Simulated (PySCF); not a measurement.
# C12H20 at 2 levels of theory: results, times and hardware

C12H20 (SMILES C=CC(C)CC(C=C)C(C)C=C) has 32 atoms, and is taken here as neutral and with spin multiplicity 1. An NMR calculation at the PBE0/6-31G* level (208 basis functions) finished in 42 s in PySCF, on 1 thread of an Intel Xeon 6985P-C.

Neighbour distances: C–C 1.32 to 1.54 Å, C–H 1.08 to 1.10 Å. NMR calculation, run with PySCF 2.14.0 (with in-house routines). Settings: 6-31G* (208 functions); density fitting. PBE0 took 42 s on 1 thread of an Intel Xeon 6985P-C. Result: mean C shielding 115.7 ppm, mean H shielding 29.05 ppm, HOMO–LUMO gap 7.26 eV.

Another geometry was used too. Neighbour distances: C–C 1.32 to 1.55 Å, C–H 1.08 to 1.10 Å. NMR calculation, computed with PySCF 2.14.0 (with in-house routines). Settings: 6-31G* (208 functions); density fitting. X3LYP took 42 s on 1 thread of an Intel Xeon 6985P-C. Result: mean C shielding 111.6 ppm, mean H shielding 29.19 ppm, HOMO–LUMO gap 7.17 eV.

Each time is the wall time of a single run on a shared host, where other jobs can slow it. The results hold for the settings shown, and need not be converged.
